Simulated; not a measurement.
# Timings for CH4BNOSi: RPBE and PBE-QIDH

CH4BNOSi has 9 atoms, and is taken here with a charge of −1 and with spin multiplicity 2. A run at the PBE-QIDH/ANO-RCC-VTZP level (210 basis functions) needed 45 s, on 2 threads of an Intel Xeon 6975P-C (Granite Rapids). Every run below took under a minute.

Neighbour distances include: B–Si 2.00 Å, C–O 1.43 Å, C–N 1.24 Å, B–O 1.36 Å. Single point with forces, run with an electronic-structure code. Settings: def2-mTZVP (115 functions); unrestricted; scalar-relativistic. RPBE-D3(BJ) took 2.4 s on 2 threads of an Intel Xeon 6975P-C (Granite Rapids). Result: energy −485.52028 hartree.

Another geometry was used too. Neighbour distances include: B–Si 2.10 Å, C–O 1.57 Å, C–N 1.07 Å, B–O 1.27 Å. The geometry need not be a minimum. Single point with forces, run with an electronic-structure code. Settings: ANO-RCC-VTZP (210 functions); unrestricted. PBE-QIDH (9 frozen orbitals) took 45 s on 2 threads of an Intel Xeon 6975P-C (Granite Rapids). Result: energy −485.00167 hartree.

The PBE-QIDH/ANO-RCC-VTZP run was launched with `dft run in.yaml --threads 2 --pin off --events-out ev --progress --plain --max-ram 4352MiB`.

Each time is the wall time of a single run on a host shared with other jobs, which makes it rough. The times of the program are those of a development build of December 2026. Unless noted, its times include a search for a lower state from other starts. Results belong to these settings; their convergence is not shown here.
